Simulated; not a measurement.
# Timings for AlPH3F3: BLYP, CCSD(T) and more

AlPH3F3 (SMILES F[P+](F)(F)[AlH3-]) has 8 atoms, and is taken here as neutral and with spin multiplicity 1. A run at the CCSD(T)/def2-TZVPP level (219 basis functions) needed 26 s, on 4 threads of an AMD EPYC 9B45 (Zen 5). Every run below took under a minute.

Neighbour distances: Al–P 2.51 Å, P–F 1.55 Å, Al–H 1.59 Å. Single points, computed with an electronic-structure code. Each run used 4 threads of an AMD EPYC 9B45 (Zen 5).

| Method | Basis | Energy (hartree) | Correlation energy (hartree) | HOMO–LUMO gap (eV) | Dipole (D) | Wall time | Notes |
| --- | --- | --- | --- | --- | --- | --- | --- |
| BLYP-D4 | def2-TZVPP (219 functions) | −885.34910 | – | 5.35 | – | 0.65 s |  |
| revPBE-D4 | def2-TZVPP (219 functions) | −885.14725 | – | 5.35 | – | 0.60 s |  |
| B97M-V | def2-TZVPP (219 functions) | −885.11350 | – | 5.84 | – | 1.7 s |  |
| r²SCAN-D4 | def2-TZVPP (219 functions) | −885.18712 | – | 5.81 | 1.54 | 1.2 s | also forces |
| HSE06-D4 | def2-TZVPP (219 functions) | −884.80621 | – | 6.68 | – | 1.0 s |  |
| PBE0-D4 | def2-TZVPP (219 functions) | −884.83144 | – | 7.46 | – | 0.90 s |  |
| r²SCAN0-D4 | def2-TZVPP (219 functions) | −885.13603 | – | 7.79 | – | 1.4 s |  |
| PBE-QIDH | def2-TZVPP (219 functions) | −884.62064 | – | – | – | 1.5 s | 13 frozen orbitals |
| MP2 | def2-QZVPP (401 functions) | −884.08435 | −1.08263 | – | – | 4.6 s | 13 frozen orbitals |
| RPA@PBE | def2-TZVPP (219 functions) | −884.45451 | −1.56721 | – | – | 1.4 s | 13 frozen orbitals |
| CCSD(T) | def2-TZVPP (219 functions) | −884.01774 | −1.04920 | – | – | 26 s | 13 frozen orbitals |

At the same numerical settings on the same kind of machine, PBE-QIDH/def2-TZVPP took about 0.88 times as long as B97M-V/def2-TZVPP, RPA@PBE/def2-TZVPP about 0.79 times and CCSD(T)/def2-TZVPP about 15 times. A ratio under one can come from fewer iterations or a quieter host. No ratio to B97M-V/def2-TZVPP is drawn for PBE0-D4/def2-TZVPP or MP2/def2-QZVPP, because of different settings or a very short run.

The CCSD(T)/def2-TZVPP run was launched with `dft run in.yaml --threads 4 --pin off --events-out ev --progress --plain --max-ram 10444MiB`.

Each time is the wall time of a single run on a shared host, where other jobs can slow it. The program was a development build of December 2026, and later builds may differ in speed. Unless noted, its times include a search for a lower state from other starts. The results hold for the settings shown, and need not be converged.
